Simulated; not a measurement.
# The cost of calculations on AlBNO

AlBNO (SMILES O=B[N+]#[Al-2]) has 4 atoms, and is taken here with a charge of −1 and with spin multiplicity 3, which need not be its ground state. A run at the PBE0/def2-TZVPD level (157 basis functions) needed 3.6 s, on 2 threads of an Intel Xeon 6975P-C (Granite Rapids). Every run below took under ten seconds.

Neighbour distances: Al–N 1.73 Å, B–O 1.25 Å, B–N 1.34 Å. Single point, computed with an electronic-structure code. Settings: def2-TZVPD (157 functions); unrestricted. PBE0 took 3.6 s on 2 threads of an Intel Xeon 6975P-C (Granite Rapids). Result: energy −397.08797 hartree.

Another geometry was used too. Neighbour distances: Al–N 1.72 Å, B–O 1.24 Å, B–N 1.34 Å. Single point, computed with an electronic-structure code. Settings: def2-SVPD (87 functions); unrestricted; no search from other starts. r²SCAN-D4 took 7.8 s on 2 threads of an Intel Xeon 6975P-C (Granite Rapids). Result: energy −397.02287 hartree.

The highest filled level lies above zero in at least one run, where the extra charge is then held only by the finite basis.

The PBE0/def2-TZVPD run was launched with `dft run input.yaml --threads 2 --pin off --max-ram 4350MiB --events-out events.jsonl --progress --plain --runs-dir runs`.

Times are wall-clock times, each measured once on a shared host, where other jobs can slow it. The times of the program are those of a development build of December 2026. Unless noted, its times include a search for a lower state from other starts. Results belong to these settings; their convergence is not shown here.
